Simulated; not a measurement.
# W2N at 2 levels of theory: results, times and hardware

The system is a crystal of composition W2N. A run at the r²SCAN level (12 atoms, 6×6×6 k mesh) needed 84 s, on 1 thread of an Intel Xeon Platinum 8259CL (Cascade Lake). Every run below took under ten minutes.

Starting cell: 12 atoms, space group Pbcn, edges of 4.894, 6.037 and 5.056 Å, angles of 90°, 12.45 Å³ per atom. Relaxation of cell and atoms, run with an electronic-structure code. Settings: plane waves to 420 eV with PAW; a 6×6×6 k mesh; no spin polarisation. PBE took 5.6 min on 1 thread of an Intel Xeon Platinum 8259CL (Cascade Lake). Result: relaxed volume 12.44 Å³/atom, no gap.

Another cell: 12 atoms, space group Pbcn, edges of 4.889, 6.021 and 5.070 Å, angles of 90°, 12.44 Å³ per atom. Single point with forces and stress, computed with an electronic-structure code. Settings: plane waves to 500 eV with PAW; a 6×6×6 k mesh; no spin polarisation. r²SCAN took 84 s on 1 thread of an Intel Xeon Platinum 8259CL (Cascade Lake). Result: no gap, pressure −5.2 GPa, largest force 0.174 eV/Å.

The r²SCAN run was launched with `dft run input.yaml --threads 1 --pin off --max-ram 2560MiB --backend cpu --events-out ev --progress --plain --runs-dir out`.

Each time is the wall time of a single run on a shared host, where other jobs can slow it. The program was a development build of December 2026, and later builds may differ in speed. The results hold for the settings shown, and need not be converged.
